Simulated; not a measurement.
Timings for CAlP: PBE, CCSDT(Q) and more

CAlP has 3 atoms, and is taken here with a charge of +1 and with spin multiplicity 4, which need not be its ground state. A run at the CCSDT(Q)/cc-pVTZ level (98 basis functions) took 24 s, on one NVIDIA H100 GPU and 2 threads of an AMD EPYC 7R13 (Zen 3). Every run below took under five minutes.

Neighbour distances: C–P 1.57 Å, Al–C 1.85 Å. Single points, run with an electronic-structure code. Settings: unrestricted.

Method    Basis                       Energy (hartree)  Correlation energy (hartree)  Wall time  Hardware                                            Notes
PBE       cc-pVTZ (98 functions)      −621.10285        –                             6.5 s      1 × NVIDIA H100 + 2 threads, AMD EPYC 7R13 (Zen 3)
B97M-V    cc-pVTZ (98 functions)      −621.30304        –                             6.5 s      1 × NVIDIA H100 + 2 threads, AMD EPYC 7R13 (Zen 3)
r²SCAN    cc-pVTZ (98 functions)      −621.37386        –                             6.0 s      1 × NVIDIA H100 + 2 threads, AMD EPYC 7R13 (Zen 3)  also forces
HF        cc-pVTZ (98 functions)      −620.15848        –                             9.0 s      1 thread, AMD EPYC 7R13 (Zen 3)
B3LYP     cc-pVTZ (98 functions)      −621.48141        –                             2.7 s      1 × NVIDIA H100 + 2 threads, AMD EPYC 7R13 (Zen 3)
PBE0      cc-pVTZ (98 functions)      −621.15318        –                             1.9 s      1 × NVIDIA H100 + 2 threads, AMD EPYC 7R13 (Zen 3)  also forces
ωB97M-V   cc-pVTZ (98 functions)      −621.39550        –                             5.5 s      1 × NVIDIA H100 + 2 threads, AMD EPYC 7R13 (Zen 3)  also forces
B2PLYP    cc-pVTZ (98 functions)      −621.17405        –                             9.0 s      1 × NVIDIA H100 + 2 threads, AMD EPYC 7R13 (Zen 3)  11 frozen orbitals
RPA@PBE   cc-pVTZ (98 functions)      −620.62001        −0.49420                      4.8 s      1 × NVIDIA H100 + 2 threads, AMD EPYC 7R13 (Zen 3)  11 frozen orbitals
CCSD(T)   def2-TZVPP (115 functions)  −620.45459        −0.30150                      26 s       1 × NVIDIA H100 + 2 threads, AMD EPYC 7R13 (Zen 3)  11 frozen orbitals
CCSD(T)   def2-QZVPP (197 functions)  −620.48977        −0.31899                      2.1 min    4 threads, Intel Xeon 6975P-C (Granite Rapids)      11 frozen orbitals
CCSDT(Q)  cc-pVTZ (98 functions)      −620.47043        −0.31194                      24 s       1 × NVIDIA H100 + 2 threads, AMD EPYC 7R13 (Zen 3)  11 frozen orbitals

No ratio to PBE/cc-pVTZ is drawn for the higher levels, because of different hardware or settings or searches for a lower state.

The CCSDT(Q)/cc-pVTZ run was launched with:
    dft run in.yaml --threads 2 --pin off --events-out ev --progress --plain --max-ram 16896MiB --backend cuda --devices 0, --max-vram 18GiB

Each time is the wall time of a single run on a shared host, where other jobs can slow it. Other jobs may have used the GPU too. The times of the program are those of a development build of December 2026. Unless noted, its times include a search for a lower state from other starts. Results belong to these settings; their convergence is not shown here.
